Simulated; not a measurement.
# How long does CCSD(T) take for SiN3H6Cl?

SiN3H6Cl (SMILES NN[SiH](N)Cl) has 11 atoms, and is taken here as neutral and with spin multiplicity 1. A run at the CCSD(T)/def2-SVP level (108 basis functions) took 5.4 s, on 2 threads of an Intel Xeon Gold 6455B (Sapphire Rapids).

Neighbour distances include: Si–Cl 2.09 Å, Si–N 1.71 to 1.72 Å, N–N 1.40 Å, Si–H 1.49 Å. Single points, computed with an electronic-structure code. Each run used 2 threads of an Intel Xeon Gold 6455B (Sapphire Rapids).
- MP2 (def2-TZVPP, 261 functions; 13 frozen orbitals): 4.2 s; energy −916.40246 hartree, correlation energy −0.94920 hartree
- CCSD(T) (def2-SVP, 108 functions; 13 frozen orbitals): 5.4 s; energy −915.79120 hartree, correlation energy −0.80728 hartree

No cost ratio is given, since the runs differ in settings.

Another geometry was used too. Neighbour distances include: Si–Cl 2.03 Å, Si–N 1.72 Å, N–N 1.43 Å, Si–H 1.46 Å. Single point, computed with an electronic-structure code. Settings: def2-SVP (108 functions); no search from other starts. r²SCAN-D4 took 1.2 s on 2 threads of an Intel Xeon Gold 6455B (Sapphire Rapids). Result: energy −917.11928 hartree, HOMO–LUMO gap 6.56 eV.

The CCSD(T)/def2-SVP run was launched with `dft run input.yaml --threads 2 --pin off --max-ram 5220MiB --events-out events.jsonl --progress --plain --runs-dir runs`.

Times are wall-clock times, each measured once on a host shared with other jobs, which makes it rough. The times of the program are those of a development build of December 2026. Unless noted, its times include a search for a lower state from other starts. Results belong to these settings; their convergence is not shown here.
